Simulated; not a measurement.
# What PBE and CCSD(T) cost for CuNH4

CuNH4 has 6 atoms, and is taken here with a charge of −1 and with spin multiplicity 2. A run at the CCSD(T)/def2-TZVPD level (121 basis functions) finished in 13 s, on 4 threads of an Intel Xeon Platinum 8259CL (Cascade Lake), building on an earlier run. Every run below took under a minute.

Neighbour distances: Cu–N 1.97 Å, Cu–H 1.48 Å, N–H 1.02 Å. Single points, run with an electronic-structure code. Settings: def2-TZVPD (121 functions); unrestricted. Hardware for each run: 4 threads of an Intel Xeon Platinum 8259CL (Cascade Lake).

| Method | Energy (hartree) | Correlation energy (hartree) | Wall time | Notes |
| --- | --- | --- | --- | --- |
| PBE-D4 | −1697.39745 | – | 1.5 s | no search from other starts; started from an earlier run |
| r²SCAN-D4 | −1697.65959 | – | 2.6 s | no search from other starts; started from an earlier run |
| PBE0-D4 | −1697.39003 | – | 2.8 s |  |
| CCSD(T) | −1696.37868 | −0.69062 | 13 s | 10 frozen orbitals; no search from other starts; started from an earlier run |

No ratio to PBE-D4 is drawn for r²SCAN-D4, PBE0-D4 or CCSD(T), because of different settings or a start from an earlier run. The highest filled level lies above zero in at least one run, where the extra charge is then held only by the finite basis.

The CCSD(T) run was launched with `dft run in.yaml --threads 4 --pin off --events-out ev --progress --plain --max-ram 3916MiB`.

Each time is the wall time of a single run on a shared host, where other jobs can slow it. The program was a development build of December 2026, and later builds may differ in speed. Unless noted, its times include a search for a lower state from other starts. Results belong to these settings; their convergence is not shown here.
